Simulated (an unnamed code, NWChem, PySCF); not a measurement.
# InHSBr: results and run times by method

InHSBr (SMILES [SH][In][Br]) has 4 atoms, and is taken here as neutral and with spin multiplicity 2. A run at the CCSD(T)/def2-TZVPP level (154 basis functions) needed 1.9 min in the unnamed code, on 4 threads of an Arm Neoverse V1.

Neighbour distances: In–Br 2.51 Å, In–S 2.43 Å, S–H 1.34 Å. Single points, run with the unnamed code. Settings: unrestricted; core potential. Hardware for each run: 4 threads of an Arm Neoverse V1.

| Method | Basis | Energy (hartree) | Correlation energy (hartree) | Dipole (D) | Wall time | Notes |
| --- | --- | --- | --- | --- | --- | --- |
| LDA | def2-TZVPP (154 functions) | −3157.92292 | – | – | 1.4 s |  |
| BLYP-D4 | def2-TZVPP (154 functions) | −3163.16667 | – | – | 3.0 s |  |
| B97M-V | def2-TZVPP (154 functions) | −3162.60939 | – | – | 9.5 s |  |
| r²SCAN-D4 | def2-TZVPP (154 functions) | −3163.20659 | – | 2.98 | 5.5 s | also forces |
| HSE06-D4 | def2-TZVPP (154 functions) | −3162.73813 | – | – | 3.4 s |  |
| PBE0-D4 | def2-TZVPP (154 functions) | −3162.74200 | – | – | 3.0 s |  |
| ωB97X-V | def2-TZVPP (154 functions) | −3162.84941 | – | – | 8.0 s |  |
| PBE-QIDH | def2-TZVPP (154 functions) | −3162.13496 | – | – | 4.2 s | 18 frozen orbitals |
| MP2 | def2-QZVPP (271 functions) | −3161.13617 | −1.22847 | – | 10 s | 18 frozen orbitals |
| RPA@PBE | def2-TZVPP (154 functions) | −3160.86554 | −1.07456 | – | 5.5 s | 18 frozen orbitals |
| CCSD(T) | def2-TZVPP (154 functions) | −3160.59745 | −0.75135 | – | 1.9 min | 18 frozen orbitals |

No ratio to LDA/def2-TZVPP is drawn for the higher levels, because of different settings or searches for a lower state.

Neighbour distances: In–Br 2.51 Å, In–S 2.43 Å, S–H 1.34 Å. Single points, computed with PySCF 2.14.0. Settings: unrestricted. Each one ran with 1 thread of an Intel Xeon Platinum 8488C (Sapphire Rapids).

| Method | Basis | Energy (hartree) | Correlation energy (hartree) | Dipole (D) | Notes |
| --- | --- | --- | --- | --- | --- |
| PBE | def2-SVPD (108 functions) | −3162.16915 | – | 2.80 | core potential; also forces |
| HF | def2-SVP (81 functions) | −3159.38396 | – | 3.61 | core potential; also forces |
| PBE0 | def2-SVP (81 functions) | −3162.27891 | – | 3.12 | core potential; also forces |
| MP2 | 3-21G (68 functions) | −8671.12460 | −0.11117 | – | 32 frozen orbitals; also forces |
| CCSD | STO-3G (55 functions) | −8621.44493 | −0.05857 | – | 32 frozen orbitals |

The geometry is the same as just above. Single points, run with NWChem 7.3.0. Settings: unrestricted.

| Method | Basis | Energy (hartree) | Correlation energy (hartree) | Dipole (D) | Notes |
| --- | --- | --- | --- | --- | --- |
| PBE | def2-SVPD | −3162.16915 | – | – | core potential; also forces |
| HF | def2-SVP (81 functions) | −3159.38396 | – | – | core potential; also forces |
| PBE0 | def2-SVP (81 functions) | −3162.27891 | – | 3.12 | core potential; also forces |
| MP2 | 3-21G (68 functions) | −8671.12458 | −0.11117 | – | 32 frozen orbitals; also forces |
| CCSD | STO-3G (55 functions) | −8621.44493 | −0.05857 | – | 32 frozen orbitals |

No ratio to PBE/def2-SVPD is drawn for PBE0/def2-SVP, MP2/3-21G or CCSD/STO-3G, since the runs differ in hardware or settings.

The CCSD(T)/def2-TZVPP run was launched with `dft run in.yaml --threads 4 --pin off --events-out ev --progress --plain --max-ram 10444MiB`.

Times are wall-clock times, each measured once on a shared host, where other jobs can slow it. The unnamed code was a development build of December 2026, and later builds may differ in speed. Unless noted, its times include a search for a lower state from other starts. Results belong to these settings; their convergence is not shown here.
